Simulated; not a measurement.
How long does HSE06 take for MnAl31N32?

The system is a supercell of composition MnAl31N32 with a charge of −1 per cell. A run at the HSE06 level (64 atoms, 1×1×1 shifted k mesh) finished in 3.7 min, on 7 threads of an Arm Neoverse V2. Every run below took under five minutes.

Cell: 64 atoms, edges of 8.755 Å, angles of 90°, 10.49 Å³ per atom. Single points with forces, populations and analysis of states, computed with an electronic-structure code. Settings: a 1×1×1 shifted k mesh; spin-polarised; symmetry off.

Method  Basis        Gap (eV)  Largest force (eV/Å)  Net moment (μB)  Wall time  Hardware
LDA     PAW, 420 eV  1.75      0.049                 5.00             11 s       1 × NVIDIA H100 + 2 threads, AMD EPYC 7R13 (Zen 3)
PBE     PAW, 420 eV  1.95      0.163                 5.00             10 s       1 × NVIDIA H100 + 2 threads, AMD EPYC 7R13 (Zen 3)
r²SCAN  PAW, 500 eV  2.65      0.469                 5.00             17 s       1 × NVIDIA H100 + 2 threads, AMD EPYC 7R13 (Zen 3)
HSE06   PAW, 420 eV  3.68      0.603                 5.00             3.7 min    7 threads, Arm Neoverse V2
PBE0    PAW, 420 eV  4.43      0.613                 5.00             55 s       1 × NVIDIA H100 + 2 threads, AMD EPYC 7R13 (Zen 3)

No ratio to PBE is drawn for r²SCAN, HSE06 or PBE0, because of different hardware or settings or searches for a lower state. The gap is 1.73 eV wider with HSE06 than with PBE.

The HSE06 run was launched with:
    dft run in.yaml --threads 7 --pin off --max-ram 13300MiB --runs-dir r --events-out ev --progress --plain

Each time is the wall time of a single run on a host shared with other jobs, which makes it rough. Other jobs may have used the GPU too. The program was a development build of December 2026, and later builds may differ in speed. With spin, its times can include a search for a lower state. Gaps lie between the cell's highest filled and lowest empty level on the k mesh. The 1×1×1 mesh is coarse, and a denser one would cost more. The results hold for the settings shown, and need not be converged.
